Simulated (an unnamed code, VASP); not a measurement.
# How long does HSE06 take for Al32CHO47?

The system is a supercell of composition Al32CHO47 with a charge of −1 per cell. A run at the HSE06 level (81 atoms, 1×1×1 k mesh) took 7.1 min in VASP, on one NVIDIA H100 GPU and 4 MPI ranks on an AMD EPYC 7R13 (Zen 3).

Cell: 81 atoms, edges of 10.361 Å, angles of 55.3°, 8.65 Å³ per atom. Single points with forces and stress, computed with VASP 6.6.1. Settings: a 1×1×1 k mesh; no spin polarisation.

| Method | Basis | Largest force (eV/Å) | Wall time | Hardware | Notes |
| --- | --- | --- | --- | --- | --- |
| PBE | PAW (Al, C, H, O), 520 eV | 0.046 | 5.4 min | 1 MPI rank, AMD EPYC (Zen 5) | also fields on a grid |
| r²SCAN | PAW (Al, C, H, O), 580 eV | 0.252 | 21 min | 1 MPI rank, Intel Xeon |  |
| HSE06 | PAW (Al, C, H, O), 520 eV | 0.196 | 7.1 min | 1 × NVIDIA H100 + 4 MPI ranks, AMD EPYC 7R13 (Zen 3) | PRECFOCK = Fast; also fields on a grid |

No ratio to PBE is drawn for r²SCAN or HSE06, since the runs differ in hardware and settings. The times of r²SCAN and HSE06 include a first step with PBE, which took 6.5 min and 1.8 min.

The cell is the same as above. Single points with forces, run with the unnamed code. Settings: a 1×1×1 k mesh; no spin polarisation. Each one ran with 8 threads of an Arm Neoverse V1.

| Method | Basis | Gap (eV) | Largest force (eV/Å) | Notes |
| --- | --- | --- | --- | --- |
| PBE | PAW (an earlier set), 420 eV | 3.88 | 0.017 | started from an earlier run |
| r²SCAN | PAW (an earlier set), 500 eV | 4.58 | 0.321 |  |
| HSE06 | PAW (an earlier set), 420 eV | 5.43 | 0.244 | started from an earlier run; also populations and analysis of states |

No ratio to PBE is drawn for r²SCAN or HSE06, since the runs differ in settings. From PBE to HSE06 the gap goes from 3.88 to 5.43 eV.

Each step of the HSE06 (VASP) run was launched with `mpirun -np 4 vasp_gam > vasp.out`.

Each time is the wall time of a single run on a shared host, where other jobs can slow it. Other jobs may have used the GPU too. The unnamed code was a development build of December 2026. Gaps lie between the cell's highest filled and lowest empty level on the k mesh. The 1×1×1 mesh is coarse, and a denser one would cost more. The results hold for the settings shown, and need not be converged.
